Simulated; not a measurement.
# How long does PBE0 take for Zn2N2H6?

Zn2N2H6 has 10 atoms, and is taken here with a charge of +1 and with spin multiplicity 2. A run at the PBE0-D4/def2-TZVP level (194 basis functions) took 9.0 s, on 4 threads of an Arm Neoverse V1, building on an earlier run.

Neighbour distances: Zn–Zn 2.90 Å, Zn–N 2.03 Å, Zn–H 1.56 Å, N–H 1.02 Å. Single points, run with an electronic-structure code. Settings: def2-TZVP (194 functions); unrestricted; no search from other starts; started from an earlier run. Each one ran with 4 threads of an Arm Neoverse V1.

| Method | Energy (hartree) | Wall time |
| --- | --- | --- |
| PBE-D4 | −3671.01206 | 4.4 s |
| r²SCAN-D4 | −3671.59174 | 12 s |
| PBE0-D4 | −3671.04245 | 9.0 s |

No ratio to PBE-D4 is drawn for r²SCAN-D4 or PBE0-D4, because of a start from an earlier run.

The PBE0-D4 run was launched with `dft run in.yaml --threads 4 --pin off --events-out ev --progress --plain --max-ram 3916MiB`.

Each time is the wall time of a single run on a shared host, where other jobs can slow it. The times of the program are those of a development build of December 2026. The results hold for the settings shown, and need not be converged.
